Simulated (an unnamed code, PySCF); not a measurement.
# Timings for C4H8P2: r²SCAN, CCSD(T) and more

C4H8P2 (SMILES PP1CC=CC1) has 14 atoms, and is taken here as neutral and with spin multiplicity 1. A run at the CCSD(T)/def2-SVP level (132 basis functions) finished in 3.9 s in the unnamed code, on 4 threads of an AMD EPYC 9R45 (Zen 5).

Neighbour distances include: P–P 2.25 Å, C–P 1.90 Å, C–C 1.34 to 1.51 Å, P–H 1.43 Å. Single points, computed with the unnamed code. Each one ran with 4 threads of an AMD EPYC 9R45 (Zen 5).

| Method | Basis | Energy (hartree) | Correlation energy (hartree) | Wall time | Notes |
| --- | --- | --- | --- | --- | --- |
| MP2 | def2-TZVPP (320 functions) | −838.62900 | −0.96599 | 2.6 s | 14 frozen orbitals |
| CCSD(T) | def2-SVP (132 functions) | −838.13942 | −0.88439 | 3.9 s | 14 frozen orbitals |

No ratio is drawn from the two times, since the runs differ in settings.

Another geometry was used too. Neighbour distances include: P–P 2.18 Å, C–P 1.87 Å, C–C 1.32 to 1.50 Å, P–H 1.39 Å. NMR calculation with field gradients and fields on a grid, run with PySCF 2.14.0 (with in-house routines). Settings: pcSseg-1 (156 functions); density fitting; PBE0. Result: mean C shielding 98.7 ppm, mean H shielding 28.43 ppm, HOMO–LUMO gap 6.58 eV.

Another geometry was used too. Neighbour distances include: P–P 2.18 Å, C–P 1.87 to 1.88 Å, C–C 1.32 to 1.50 Å, P–H 1.39 Å. Single point, computed with the unnamed code. Settings: def2-SVP (132 functions); no search from other starts. r²SCAN-D4 took 0.64 s on 4 threads of an AMD EPYC 9R45 (Zen 5). Result: energy −839.44997 hartree.

The CCSD(T)/def2-SVP run was launched with `dft run input.yaml --threads 4 --pin off --max-ram 7830MiB --events-out events.jsonl --progress --plain --runs-dir runs`.

Times are wall-clock times, each measured once on a shared host, where other jobs can slow it. The times of the unnamed code are those of a development build of December 2026. Unless noted, its times include a search for a lower state from other starts. Results belong to these settings; their convergence is not shown here.
